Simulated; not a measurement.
# How long does CCSD(T) take for ZnH3ClF2?

ZnH3ClF2 has 7 atoms, and is taken here as neutral and with spin multiplicity 1. A run at the CCSD(T)/def2-TZVPP level (210 basis functions) took 25 s, on 8 threads of an Intel Xeon Platinum 8488C (Sapphire Rapids). Every run below took under a minute.

Neighbour distances: Zn–Cl 2.10 Å, Zn–F 1.95 Å, Zn–H 1.71 Å. No bond of normal length joins ZnHClF, H, H and F, which come within 0.96 Å. The geometry comes from a search for a transition state. Single points, computed with an electronic-structure code. Hardware for each run: 8 threads of an Intel Xeon Platinum 8488C (Sapphire Rapids).

| Method | Basis | Energy (hartree) | Correlation energy (hartree) | HOMO–LUMO gap (eV) | Wall time | Notes |
| --- | --- | --- | --- | --- | --- | --- |
| BLYP-D4 | def2-TZVPP (210 functions) | −2441.31366 | – | – | 0.70 s |  |
| PBE-D4 | def2-TZVPP (210 functions) | −2440.60111 | – | – | 0.65 s |  |
| B97M-V | def2-TZVPP (210 functions) | −2440.68789 | – | – | 2.1 s |  |
| r²SCAN-D4 | def2-TZVPP (210 functions) | −2441.12129 | – | – | 1.1 s |  |
| HF | STO-3G (40 functions) | −2409.53559 | – | – | 0.45 s |  |
| B3LYP-D4 | def2-TZVPP (210 functions) | −2441.31966 | – | – | 0.90 s |  |
| PBE0-D4 | def2-TZVPP (210 functions) | −2440.65293 | – | 7.50 | 1.1 s |  |
| ωB97M-V | def2-TZVPP (210 functions) | −2441.06003 | – | – | 2.2 s |  |
| PBE-QIDH | def2-TZVPP (210 functions) | −2440.29968 | – | – | 1.7 s | 16 frozen orbitals |
| MP2 | def2-QZVPP (374 functions) | −2439.49411 | −1.37043 | – | 4.8 s | 16 frozen orbitals |
| RPA@PBE | def2-TZVPP (210 functions) | −2439.77806 | −1.80493 | – | 1.6 s | 16 frozen orbitals |
| CCSD(T) | def2-TZVPP (210 functions) | −2439.33329 | −1.27516 | – | 25 s | 16 frozen orbitals |

At the same numerical settings on the same kind of machine, PBE-QIDH/def2-TZVPP took about 0.81 times as long as B97M-V/def2-TZVPP, RPA@PBE/def2-TZVPP about 0.73 times and CCSD(T)/def2-TZVPP about 12 times. A ratio under one can come from fewer iterations or a quieter host. No ratio to B97M-V/def2-TZVPP is drawn for B3LYP-D4/def2-TZVPP or MP2/def2-QZVPP, because of different settings or a very short run.

The CCSD(T)/def2-TZVPP run was launched with `dft run in.yaml --threads 8 --pin off --events-out ev --progress --plain --max-ram 19148MiB`.

Times are wall-clock times, each measured once on a shared host, where other jobs can slow it. The program was a development build of December 2026, and later builds may differ in speed. Unless noted, its times include a search for a lower state from other starts. Results belong to these settings; their convergence is not shown here.
